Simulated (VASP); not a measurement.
# Timings for Na3AlO3: PBE and r²SCAN

The system is a crystal of composition Na3AlO3. A run at the r²SCAN level (14 atoms, 6×6×6 k mesh) needed 24 min in VASP, with 1 MPI rank on an Intel Xeon.

Cell: 14 atoms, space group P6_3/m, edges of 6.962, 6.962 and 4.925 Å, angles of 90°, 90° and 120°, 14.77 Å³ per atom. Single points with forces, stress and fields on a grid, run with VASP 6.6.1. Settings: a 6×6×6 k mesh; no spin polarisation.

| Method | Basis | Gap (eV) | Pressure (GPa) | Largest force (eV/Å) | Wall time | Hardware |
| --- | --- | --- | --- | --- | --- | --- |
| PBE | PAW (Al, Na_pv, O), 520 eV | 2.02 | 0.1 | 0.030 | 14 min | 1 MPI rank, Intel Xeon Platinum 8259CL (Cascade Lake) |
| r²SCAN | PAW (Al, Na_pv, O), 660 eV | 2.53 | −3.1 | 0.289 | 24 min | 1 MPI rank, Intel Xeon |

No cost ratio is given, since the runs differ in hardware and settings. The time of r²SCAN includes a first step with PBE, which took 7.0 min.

Each step of the r²SCAN run was launched with `mpirun -np 1 vasp_std > vasp.out`.

Times are wall-clock times, each measured once on a host shared with other jobs, which makes it rough. Gaps are read on the k mesh, which can miss the band edges. The results hold for the settings shown, and need not be converged.
